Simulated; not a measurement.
# Timings for C3H3O: PBE, CCSD(T) and more

C3H3O has 7 atoms, and is taken here with a charge of +1 and with spin multiplicity 1. A run at the CCSD(T)/def2-TZVPP level (166 basis functions) needed 28 s, on 2 threads of an Arm Neoverse V1. Every run below took under a minute.

Neighbour distances: C–O 1.13 Å, C–C 1.36 Å, C–H 1.11 to 1.12 Å. No bond of normal length joins CO and C2H3, which come within 2.37 Å. Single points, run with an electronic-structure code. Settings: def2-TZVPP (166 functions). Hardware for each run: 2 threads of an Arm Neoverse V1.
- PBE-D4: 1.2 s; energy −190.67141 hartree
- r²SCAN-D4: 2.5 s; energy −190.78977 hartree
- B3LYP-D4: 1.7 s; energy −190.91543 hartree
- PBE0-D4: 1.8 s; energy −190.67401 hartree, HOMO–LUMO gap 4.36 eV
- ωB97M-V: 5.5 s; energy −190.84802 hartree
- CCSD(T) (4 frozen orbitals): 28 s; energy −190.52891 hartree, correlation energy −0.68742 hartree

At the same numerical settings on the same kind of machine, r²SCAN-D4 took about 2.0 times as long as PBE-D4, ωB97M-V about 4.4 times and CCSD(T) about 22 times.

The CCSD(T) run was launched with `dft run in.yaml --threads 2 --pin off --events-out ev --progress --plain --max-ram 4352MiB`.

Each time is the wall time of a single run on a shared host, where other jobs can slow it. The times of the program are those of a development build of December 2026. Unless noted, its times include a search for a lower state from other starts. Results belong to these settings; their convergence is not shown here.
